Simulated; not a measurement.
What PBE and HSE06 cost for SrCdO2

The system is a periodic cell of composition SrCdO2. A run at the HSE06 level (4 atoms, 6×6×6 k mesh) took 1.8 min, on 4 threads of an Arm Neoverse V2. Every run below took under five minutes.

Cell: 4 atoms, edges of 5.907, 5.892 and 5.899 Å, angles of 34.4°, 35.1° and 34.7°, 14.85 Å³ per atom. Single points with forces, stress and bands on a path, computed with an electronic-structure code. Settings: no spin polarisation. Each one ran with 4 threads of an Arm Neoverse V2.

Method  Basis        k mesh  Gap (eV)  Pressure (GPa)  Largest force (eV/Å)  Wall time
PBE     PAW, 420 eV  8×8×8   1.73      3.4             0.141                 6.0 s
r²SCAN  PAW, 500 eV  8×8×8   2.26      0.0             0.000                 15 s
HSE06   PAW, 420 eV  6×6×6   3.12      −0.2            0.020                 1.8 min

No ratio to PBE is drawn for r²SCAN or HSE06, since the runs differ in settings.

The HSE06 run was launched with:
    dft run input.yaml --threads 4 --pin off --max-ram 3686MiB --backend cpu --events-out ev --progress --plain --runs-dir out

Each time is the wall time of a single run on a host shared with other jobs, which makes it rough. The times of the program are those of a development build of December 2026. Gaps are read on the k mesh, which can miss the band edges. Results belong to these settings; their convergence is not shown here.
